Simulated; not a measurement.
GaNHS at 12 levels of theory: results, times and hardware

GaNHS has 4 atoms, and is taken here as neutral and with spin multiplicity 4, which need not be its ground state. A run at the CCSDT(Q)/cc-pVDZ level (64 basis functions) needed 2.0 min, on 1 thread of an Intel Xeon Platinum 8581C (Emerald Rapids). Every run below took under five minutes.

Neighbour distances: Ga–S 2.15 Å, Ga–N 1.96 Å, N–H 1.03 Å. Single points, computed with an electronic-structure code. Settings: cc-pVDZ (64 functions); unrestricted. Hardware for each run: 1 thread of an Intel Xeon Platinum 8581C (Emerald Rapids).

Method    Energy (hartree)  Correlation energy (hartree)  Wall time  Notes
BLYP      −2378.33663       –                             8.0 s
PBE       −2377.75150       –                             8.0 s
r²SCAN    −2378.21120       –                             9.5 s
HF        −2375.72565       –                             6.5 s
B3LYP     −2378.33753       –                             3.9 s
PBE0      −2377.81659       –                             4.1 s
ωB97M-V   −2378.12001       –                             27 s
B2PLYP    −2377.65983       –                             11 s       20 frozen orbitals
MP2       −2376.00642       −0.28091                      8.5 s      20 frozen orbitals; density fitting
RPA@PBE   −2376.20731       −0.55842                      9.5 s      20 frozen orbitals
CCSD(T)   −2376.05994       −0.33429                      37 s       20 frozen orbitals
CCSDT(Q)  −2376.06632       −0.34065                      2.0 min    20 frozen orbitals

No ratio to PBE is drawn for the higher levels, because of different settings or searches for a lower state. CCSDT(Q) lies 6.38 millihartree below CCSD(T). The T1 diagnostic reaches 0.077, so coupled cluster is less dependable here than usual.

The CCSDT(Q) run was launched with:
    dft run in.yaml --threads 1 --pin off --events-out ev --progress --plain --max-ram 2393MiB

Times are wall-clock times, each measured once on a shared host, where other jobs can slow it. The program was a development build of December 2026, and later builds may differ in speed. Unless noted, its times include a search for a lower state from other starts. The results hold for the settings shown, and need not be converged.
